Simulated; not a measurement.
# BeTe at 3 levels of theory: results, times and hardware

The system is a periodic cell of composition BeTe. A run at the HSE06 level (64 atoms, 1×1×1 shifted k mesh) finished in 50 s, on one NVIDIA GB300 GPU and 8 threads of an Arm Neoverse V2. Every run below took under a minute.

Cell: 64 atoms, space group F-43m, edges of 11.209 Å, angles of 90°, 22.01 Å³ per atom. Single points with forces, populations and analysis of states, computed with an electronic-structure code. Settings: a 1×1×1 shifted k mesh; no spin polarisation; symmetry off. Each one ran with one NVIDIA GB300 GPU and 8 threads of an Arm Neoverse V2.

| Method | Basis | Gap (eV) | Largest force (eV/Å) | Wall time | Notes |
| --- | --- | --- | --- | --- | --- |
| PBEsol | PAW, 420 eV | 2.49 | 0.036 | 9.4 s | also stress |
| r²SCAN | PAW, 500 eV | 2.96 | 0.030 | 14 s |  |
| HSE06 | PAW, 420 eV | 3.31 | 0.034 | 50 s |  |

No ratio to PBEsol is drawn for r²SCAN or HSE06, since the runs differ in settings. The gap is 0.82 eV wider with HSE06 than with PBEsol.

The HSE06 run was launched with `dft run in.yaml --threads 8 --pin off --max-ram 118750MiB --runs-dir r --events-out ev --progress --plain --backend cuda --devices 0,`.

Each time is the wall time of a single run on a shared host, where other jobs can slow it. Other jobs may have used the GPU too. The times of the program are those of a development build of December 2026. Gaps are read on the k mesh, which can miss the band edges. Results belong to these settings; their convergence is not shown here.
